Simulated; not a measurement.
# C2H3BrO at 2 levels of theory: results, times and hardware

C2H3BrO (SMILES C=C(O)Br) has 7 atoms, and is taken here as neutral and with spin multiplicity 3, which need not be its ground state. A run at the RPA@HF/cc-pVTZ level (175 basis functions) needed 14 s, on 2 threads of an Arm Neoverse V2. Every run below took under a minute.

Neighbour distances include: C–Br 1.88 Å, C–O 1.34 Å, C–C 1.33 Å, O–H 0.96 Å. Single point, run with an electronic-structure code. Settings: cc-pVTZ (175 functions); restricted open-shell. RPA@HF (12 frozen orbitals) took 14 s on 2 threads of an Arm Neoverse V2. Result: energy −2725.57082 hartree, correlation energy −0.88040 hartree.

Another geometry was used too. Neighbour distances include: C–Br 1.90 Å, C–O 1.35 Å, C–C 1.32 Å, O–H 0.97 Å. Single point, run with an electronic-structure code. Settings: def2-SVP (89 functions); unrestricted; no search from other starts. r²SCAN-D4 took 5.1 s on 2 threads of an Intel Xeon at 2.5 GHz (Skylake/Cascade Lake). Result: energy −2726.69069 hartree.

The RPA@HF/cc-pVTZ run was launched with `dft run in.yaml --threads 2 --pin off --events-out ev --progress --plain --max-ram 4352MiB`.

Each time is the wall time of a single run on a shared host, where other jobs can slow it. The program was a development build of December 2026, and later builds may differ in speed. Unless noted, its times include a search for a lower state from other starts. The results hold for the settings shown, and need not be converged.
